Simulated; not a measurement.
# RhIn2P3 at 2 levels of theory: results, times and hardware

The system is a crystal of composition RhIn2P3. A relaxation of cell and atoms at the r²SCAN+rVV10 level (6 atoms, 6×6×6 k mesh) needed 2.1 min, on 2 threads of an AMD EPYC 7R13 (Zen 3). Every run below took under five minutes.

Starting cell: 6 atoms, space group R-3m, edges of 5.236 Å, angles of 60.3°, 17.03 Å³ per atom. Relaxation of cell and atoms, run with an electronic-structure code. Further output: fields on a grid. Settings: plane waves to 500 eV with PAW; a 6×6×6 k mesh; no spin polarisation. r²SCAN+rVV10 took 2.1 min on 2 threads of an AMD EPYC 7R13 (Zen 3). Result: relaxed volume 17.08 Å³/atom, no gap.

Starting cell: 6 atoms, space group R-3m, edges of 5.734 Å, angles of 65.1°, 24.69 Å³ per atom. Relaxation of cell and atoms, computed with an electronic-structure code. Settings: plane waves to 420 eV with PAW; a 4×4×4 k mesh; no spin polarisation. PBEsol took 15 s on 2 threads of an AMD EPYC 7R13 (Zen 3). Result: relaxed volume 17.03 Å³/atom, no gap.

The r²SCAN+rVV10 run was launched with `dft run input.yaml --threads 2 --pin off --max-ram 29491MiB --backend cpu --events-out ev --progress --plain --runs-dir out`.

Times are wall-clock times, each measured once on a host shared with other jobs, which makes it rough. The program was a development build of December 2026, and later builds may differ in speed. The results hold for the settings shown, and need not be converged.
